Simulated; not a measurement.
# What HF and r²SCAN cost for Ga2H6S2

Ga2H6S2 has 10 atoms, and is taken here as neutral and with spin multiplicity 1. A run at the r²SCAN-D4/def2-SVP level (130 basis functions) needed 3.3 s, on 2 threads of an Arm Neoverse V2. Every run below took under ten seconds.

Neighbour distances: Ga–S 2.23 Å, Ga–H 1.56 to 1.57 Å, S–H 1.33 Å. No bond of normal length joins Ga2H4S2, H and H, which come within 0.83 Å. Single points, computed with an electronic-structure code. Each one ran with 2 threads of an Arm Neoverse V2.
- r²SCAN-D4 (def2-SVP, 130 functions; no search from other starts): 3.3 s; energy −4648.94418 hartree, HOMO–LUMO gap 4.24 eV
- HF (STO-3G, 60 functions): 0.92 s; energy −4591.61805 hartree

No ratio is drawn from the two times, since the runs differ in settings.

The r²SCAN-D4/def2-SVP run was launched with `dft run input.yaml --threads 2 --pin off --max-ram 6090MiB --events-out events.jsonl --progress --plain --runs-dir runs`.

Times are wall-clock times, each measured once on a host shared with other jobs, which makes it rough. The times of the program are those of a development build of December 2026. Unless noted, its times include a search for a lower state from other starts. Results belong to these settings; their convergence is not shown here.
